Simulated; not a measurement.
How long does r²SCAN take for SnGeNH6Cl?

SnGeNH6Cl (SMILES [NH3+][Ge-]([Cl])[SnH3]) has 10 atoms, and is taken here as neutral and with spin multiplicity 1. A run at the r²SCAN-D4/def2-SVP level (120 basis functions) took 1.8 s, on 2 threads of an Intel Xeon 6975P-C (Granite Rapids). Every run below took under ten seconds.

Neighbour distances include: Sn–Ge 2.79 Å, Ge–Cl 2.15 Å, Ge–N 2.32 Å, Sn–H 1.71 to 1.73 Å. Single points, run with an electronic-structure code. Each one ran with 2 threads of an Intel Xeon 6975P-C (Granite Rapids).

Method     Basis                     Energy (hartree)  HOMO–LUMO gap (eV)  Wall time  Notes
r²SCAN-D4  def2-SVP (120 functions)  −2809.45475       3.68                1.8 s      no search from other starts; core potential
HF         STO-3G (65 functions)     −8526.88998       –                   0.83 s

No cost ratio is given, since the runs differ in settings.

The r²SCAN-D4/def2-SVP run was launched with:
    dft run input.yaml --threads 2 --pin off --max-ram 4350MiB --events-out events.jsonl --progress --plain --runs-dir runs

Times are wall-clock times, each measured once on a shared host, where other jobs can slow it. The times of the program are those of a development build of December 2026. Unless noted, its times include a search for a lower state from other starts. Results belong to these settings; their convergence is not shown here.
